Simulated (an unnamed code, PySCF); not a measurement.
# C5H10SSi at 3 levels of theory: results, times and hardware

C5H10SSi (SMILES CCC#C[SiH2]SC) has 17 atoms, and is taken here as neutral and with spin multiplicity 1. An NMR calculation at the PBE0/pcSseg-1 level (183 basis functions) finished in PySCF, on 1 thread of an Intel Xeon at 2.5 GHz.

Neighbour distances include: Si–S 2.16 Å, C–S 1.82 Å, Si–C 1.84 Å, C–C 1.21 to 1.53 Å. Single points, run with the unnamed code. Each one ran with 4 threads of an Arm Neoverse V1.
- r²SCAN-D4 (def2-SVP, 156 functions; no search from other starts): 2.1 s; energy −883.67019 hartree
- HF (STO-3G, 53 functions): 0.22 s; energy −871.60863 hartree

Neighbour distances include: Si–S 2.16 Å, C–S 1.82 Å, Si–C 1.84 Å, C–C 1.21 to 1.53 Å. NMR calculation with field gradients and fields on a grid, computed with PySCF 2.14.0 (with in-house routines). Settings: pcSseg-1 (183 functions); density fitting; PBE0. Result: mean C shielding 136.9 ppm, mean H shielding 29.22 ppm, HOMO–LUMO gap 6.41 eV.

The r²SCAN-D4/def2-SVP run was launched with `dft run input.yaml --threads 4 --pin off --max-ram 7830MiB --events-out events.jsonl --progress --plain --runs-dir runs`.

Each time is the wall time of a single run on a host shared with other jobs, which makes it rough. The unnamed code was a development build of December 2026, and later builds may differ in speed. Unless noted, its times include a search for a lower state from other starts. Results belong to these settings; their convergence is not shown here.
